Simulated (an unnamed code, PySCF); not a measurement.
# How long does PBE0 take for C5H7FN2O?

C5H7FN2O (SMILES FCCCc1ncon1) has 16 atoms, and is taken here as neutral and with spin multiplicity 1. An NMR calculation at the PBE0/pcSseg-1 level (188 basis functions) needed 27 s in PySCF, on 1 thread of an Arm Neoverse V1.

Neighbour distances include: C–F 1.38 Å, N–O 1.36 Å, C–O 1.33 Å, C–N 1.29 to 1.37 Å. Single points, run with the unnamed code. Each one ran with 4 threads of an Arm Neoverse V1.

| Method | Basis | Energy (hartree) | Notes |
| --- | --- | --- | --- |
| r²SCAN-D4 | def2-SVP (161 functions) | −478.65624 | no search from other starts |
| HF | STO-3G (52 functions) | −470.44259 |  |

Another geometry was used too. Neighbour distances include: C–F 1.37 Å, N–O 1.36 Å, C–O 1.33 Å, C–N 1.29 to 1.37 Å. NMR calculation with field gradients, computed with PySCF 2.14.0 (with in-house routines). Settings: pcSseg-1 (188 functions); density fitting. PBE0 took 27 s on 1 thread of an Arm Neoverse V1. Result: mean C shielding 87.3 ppm, mean H shielding 27.63 ppm, HOMO–LUMO gap 7.67 eV.

The r²SCAN-D4/def2-SVP run was launched with `dft run input.yaml --threads 4 --pin off --max-ram 7830MiB --events-out events.jsonl --progress --plain --runs-dir runs`.

Times are wall-clock times, each measured once on a shared host, where other jobs can slow it. The unnamed code was a development build of December 2026. The results hold for the settings shown, and need not be converged.
